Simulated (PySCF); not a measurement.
# YbNH3Cl3: results and run times by method

YbNH3Cl3 has 8 atoms, and is taken here as neutral and with spin multiplicity 1. A run at the TPSS level (116 basis functions) needed 16 s in PySCF, on 2 threads of an Intel Xeon Platinum 8175M (Skylake), building on an earlier run.

Neighbour distances: Yb–Cl 2.45 Å, Yb–N 2.40 Å, N–H 1.02 Å. Single points with forces, computed with PySCF 2.14.0. Settings: Yb lcecp-1-SVP with ECP59, Cl def2-SVP, N def2-SVP, H def2-SVP (116 functions); density fitting; 13 f electrons in the core, outside the multiplicity; started from an earlier run. Each one ran with 2 threads of an Intel Xeon Platinum 8175M (Skylake).

| Method | Energy (hartree) | HOMO–LUMO gap (eV) | Dipole (D) | Wall time |
| --- | --- | --- | --- | --- |
| BLYP | −1476.34117 | 5.11 | 5.51 | 12 s |
| TPSS | −1476.48438 | 5.72 | 5.56 | 16 s |

No cost ratio is given, because of a start from an earlier run.

The TPSS run was launched with `OMP_NUM_THREADS=2 python run.py`.

Each time is the wall time of a single run on a host shared with other jobs, which makes it rough. The results hold for the settings shown, and need not be converged.
